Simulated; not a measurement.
The cost of calculations on C4H5BrF2

C4H5BrF2 (SMILES FCC(F)C=CBr) has 12 atoms, and is taken here as neutral and with spin multiplicity 1. A run at the r²SCAN-D4/def2-SVP level (141 basis functions) finished in 2.1 s, on 4 threads of an Arm Neoverse V1. Every run below took under ten seconds.

Neighbour distances: C–Br 1.88 Å, C–F 1.37 to 1.38 Å, C–C 1.32 to 1.54 Å, C–H 1.08 to 1.10 Å. Single points, run with an electronic-structure code. Each one ran with 4 threads of an Arm Neoverse V1.

Method     Basis                     Energy (hartree)  Wall time  Notes
r²SCAN-D4  def2-SVP (141 functions)  −2928.47051       2.1 s      no search from other starts
HF         STO-3G (53 functions)     −2893.22743       0.24 s

No cost ratio is given, since the runs differ in settings.

The r²SCAN-D4/def2-SVP run was launched with:
    dft run input.yaml --threads 4 --pin off --max-ram 7830MiB --events-out events.jsonl --progress --plain --runs-dir runs

Each time is the wall time of a single run on a host shared with other jobs, which makes it rough. The times of the program are those of a development build of December 2026. Unless noted, its times include a search for a lower state from other starts. The results hold for the settings shown, and need not be converged.
